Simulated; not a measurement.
# Timings for C2H4NaSi: r²SCAN, CCSD(T) and more

C2H4NaSi (SMILES [Na][Si+]1CC1) has 8 atoms, and is taken here with a charge of +1 and with spin multiplicity 1. A run at the CCSD(T)/def2-TZVP level (155 basis functions) needed 42 s, on 2 threads of an Intel Xeon at 2.5 GHz (Skylake/Cascade Lake). Every run below took under a minute.

Neighbour distances: Na–Si 2.85 Å, Si–C 1.90 Å, C–C 1.53 Å, C–H 1.08 Å. Single points, computed with an electronic-structure code. Each one ran with 2 threads of an Intel Xeon at 2.5 GHz (Skylake/Cascade Lake).
- r²SCAN-D4 (def2-SVP, 81 functions; no search from other starts): 2.6 s; energy −529.82129 hartree
- HF (STO-3G, 32 functions): 0.31 s; energy −522.46253 hartree

No ratio is drawn from the two times, since the runs differ in settings.

Another geometry was used too. Neighbour distances: Na–Si 2.98 Å, Si–C 1.88 Å, C–C 1.52 Å, C–H 1.10 Å. Single point, run with an electronic-structure code. Settings: def2-TZVP (155 functions). CCSD(T) (8 frozen orbitals) took 42 s on 2 threads of an Intel Xeon at 2.5 GHz (Skylake/Cascade Lake). Result: energy −529.29029 hartree, correlation energy −0.64924 hartree.

The CCSD(T)/def2-TZVP run was launched with `dft run input.yaml --threads 2 --pin off --max-ram 4350MiB --events-out events.jsonl --progress --plain --runs-dir runs`.

Each time is the wall time of a single run on a host shared with other jobs, which makes it rough. The program was a development build of December 2026, and later builds may differ in speed. Unless noted, its times include a search for a lower state from other starts. The results hold for the settings shown, and need not be converged.
